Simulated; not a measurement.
# The cost of calculations on C2H9GaTe

C2H9GaTe has 13 atoms, and is taken here with a charge of −1 and with spin multiplicity 2. A run at the PBE0-D4/def2-TZVPD level (268 basis functions) took 27 s, on 2 threads of an AMD EPYC 7R13 (Zen 3). Every run below took under a minute.

Neighbour distances: Ga–Te 2.79 Å, C–Te 2.17 Å, Ga–H 1.59 to 1.60 Å, C–H 1.11 Å. Single points, computed with an electronic-structure code. Settings: def2-TZVPD (268 functions); unrestricted; no search from other starts; core potential. Each one ran with 2 threads of an AMD EPYC 7R13 (Zen 3).

| Method | Energy (hartree) | Wall time | Notes |
| --- | --- | --- | --- |
| PBE-D4 | −2274.10508 | 13 s | started from an earlier run |
| B97M-V | −2274.14708 | 40 s | started from an earlier run |
| PBE0-D4 | −2274.17520 | 27 s |  |

No ratio to PBE-D4 is drawn for B97M-V or PBE0-D4, because of different settings or a start from an earlier run. The highest filled level lies above zero in at least one run, where the extra charge is then held only by the finite basis.

The PBE0-D4 run was launched with `dft run in.yaml --threads 2 --pin off --events-out ev --progress --plain --max-ram 32768MiB --backend cpu`.

Each time is the wall time of a single run on a shared host, where other jobs can slow it. The program was a development build of December 2026, and later builds may differ in speed. Results belong to these settings; their convergence is not shown here.
